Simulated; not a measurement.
# CH5LiSSi at 6 levels of theory: results, times and hardware

CH5LiSSi has 9 atoms, and is taken here as neutral and with spin multiplicity 1. A run at the CCSD(T)/def2-TZVPP level (204 basis functions) took 20 s, on 2 threads of an Intel Xeon 6975P-C (Granite Rapids).

Neighbour distances include: C–S 1.83 Å, Si–C 1.85 Å, Li–S 2.17 Å, Li–Si 2.82 Å. Single points, run with an electronic-structure code. Settings: def2-TZVPP (204 functions). Hardware for each run: 2 threads of an Intel Xeon 6975P-C (Granite Rapids).
- PBE-D4: 1.4 s; energy −735.98551 hartree
- r²SCAN-D4: 2.5 s; energy −736.30245 hartree
- B3LYP-D4: 1.9 s; energy −736.45007 hartree
- PBE0-D4: 1.9 s; energy −736.06031 hartree, HOMO–LUMO gap 4.39 eV
- ωB97M-V: 5.5 s; energy −736.30523 hartree
- CCSD(T) (11 frozen orbitals): 20 s; energy −735.35845 hartree, correlation energy −0.59933 hartree

At the same numerical settings on the same kind of machine, r²SCAN-D4 took about 1.8 times as long as PBE-D4, ωB97M-V about 3.9 times and CCSD(T) about 14 times.

The CCSD(T) run was launched with `dft run in.yaml --threads 2 --pin off --events-out ev --progress --plain --max-ram 4352MiB`.

Each time is the wall time of a single run on a host shared with other jobs, which makes it rough. The times of the program are those of a development build of December 2026. Unless noted, its times include a search for a lower state from other starts. Results belong to these settings; their convergence is not shown here.
